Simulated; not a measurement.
How long does MP2 take for C7H6O3Ru?

C7H6O3Ru has 17 atoms, and is taken here as neutral and with spin multiplicity 3, which need not be its ground state. A run at the MP2/def2-SVP level (201 basis functions) took 12 s, on 4 threads of an Arm Neoverse V1, building on an earlier run. Every run below took under a minute.

Neighbour distances include: Ru–O 1.95 Å, Ru–C 1.82 to 2.61 Å, C–O 1.17 Å, C–C 1.43 to 1.44 Å. Single points, computed with an electronic-structure code. Settings: unrestricted; no search from other starts. Each run used 4 threads of an Arm Neoverse V1.

Method     Basis                      Energy (hartree)  Correlation energy (hartree)  Wall time  Notes
PBE-D4     def2-TZVP (386 functions)  −590.65655        –                             15 s       core potential; started from an earlier run
revPBE-D4  def2-TZVP (386 functions)  −591.16177        –                             16 s       core potential; started from an earlier run
r²SCAN-D4  def2-TZVP (386 functions)  −590.95967        –                             37 s       core potential; started from an earlier run
HF         STO-3G (83 functions)      −4884.53722       –                             2.5 s
B3LYP-D4   def2-TZVP (386 functions)  −591.21257        –                             50 s       core potential; started from an earlier run
PBE0-D4    def2-TZVP (386 functions)  −590.58969        –                             50 s       core potential; started from an earlier run
MP2        def2-SVP (201 functions)   −588.74145        −1.92325                      12 s       10 frozen orbitals; core potential; started from an earlier run

No ratio to PBE-D4/def2-TZVP is drawn for the higher levels, because of different settings or a start from an earlier run. ⟨S²⟩ of the unrestricted determinant reaches 2.22, against 2.00 for a pure spin state.

The MP2/def2-SVP run was launched with:
    dft run in.yaml --threads 4 --pin off --events-out ev --progress --plain --max-ram 6963MiB

Times are wall-clock times, each measured once on a host shared with other jobs, which makes it rough. The times of the program are those of a development build of December 2026. The results hold for the settings shown, and need not be converged.
